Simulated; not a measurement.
# What PBE and PBE0 cost for Al6

Al6 has 6 atoms, and is taken here with a charge of −1 and with spin multiplicity 2. A run at the PBE0-D4/def2-TZVPD level (258 basis functions) took 83 s, on 4 threads of an Arm Neoverse V2. Every run below took under five minutes.

Neighbour distances: Al–Al 2.60 to 2.82 Å. Single points, computed with an electronic-structure code. Settings: def2-TZVPD (258 functions); unrestricted; no search from other starts. Each one ran with 4 threads of an Arm Neoverse V2.
- BLYP-D4 (started from an earlier run): 12 s; energy −1454.70402 hartree
- PBE-D4 (started from an earlier run): 10 s; energy −1453.90278 hartree
- PBE0-D4: 83 s; energy −1454.00643 hartree

No ratio to PBE-D4 is drawn for PBE0-D4, since the runs differ in settings. The highest filled level lies above zero in at least one run, where the extra charge is then held only by the finite basis.

The PBE0-D4 run was launched with `dft run in.yaml --threads 4 --pin off --events-out ev --progress --plain --max-ram 4787MiB`.

Each time is the wall time of a single run on a shared host, where other jobs can slow it. The program was a development build of December 2026, and later builds may differ in speed. Results belong to these settings; their convergence is not shown here.
